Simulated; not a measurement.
# What r²SCAN and CCSD(T) cost for MgSi2H4ClF

MgSi2H4ClF (SMILES [F][Mg][SiH]([SiH3])Cl) has 9 atoms, and is taken here as neutral and with spin multiplicity 1. A run at the CCSD(T)/def2-SVP level (106 basis functions) finished in 8.7 s, on 2 threads of an Intel Xeon at 2.7 GHz. Every run below took under ten seconds.

Neighbour distances include: Si–Cl 2.13 Å, Si–Si 2.36 Å, Mg–Si 2.57 Å, Mg–F 1.74 Å. Single points, computed with an electronic-structure code. Each one ran with 2 threads of an Intel Xeon at 2.7 GHz.

| Method | Basis | Energy (hartree) | Correlation energy (hartree) | Wall time | Notes |
| --- | --- | --- | --- | --- | --- |
| MP2 | def2-TZVPP (245 functions) | −1339.82173 | −0.88497 | 6.3 s | 17 frozen orbitals |
| CCSD(T) | def2-SVP (106 functions) | −1338.99408 | −0.61779 | 8.7 s | 17 frozen orbitals |

No cost ratio is given, since the runs differ in settings.

Another geometry was used too. Neighbour distances include: Si–Cl 2.07 Å, Si–Si 2.33 Å, Mg–Si 2.43 Å, Mg–F 1.71 Å. Single point, run with an electronic-structure code. Settings: def2-SVP (106 functions); no search from other starts. r²SCAN-D4 took 1.8 s on 2 threads of an Intel Xeon at 2.7 GHz. Result: energy −1340.98900 hartree.

The CCSD(T)/def2-SVP run was launched with `dft run input.yaml --threads 2 --pin off --max-ram 4350MiB --events-out events.jsonl --progress --plain --runs-dir runs`.

Each time is the wall time of a single run on a host shared with other jobs, which makes it rough. The times of the program are those of a development build of December 2026. Unless noted, its times include a search for a lower state from other starts. Results belong to these settings; their convergence is not shown here.
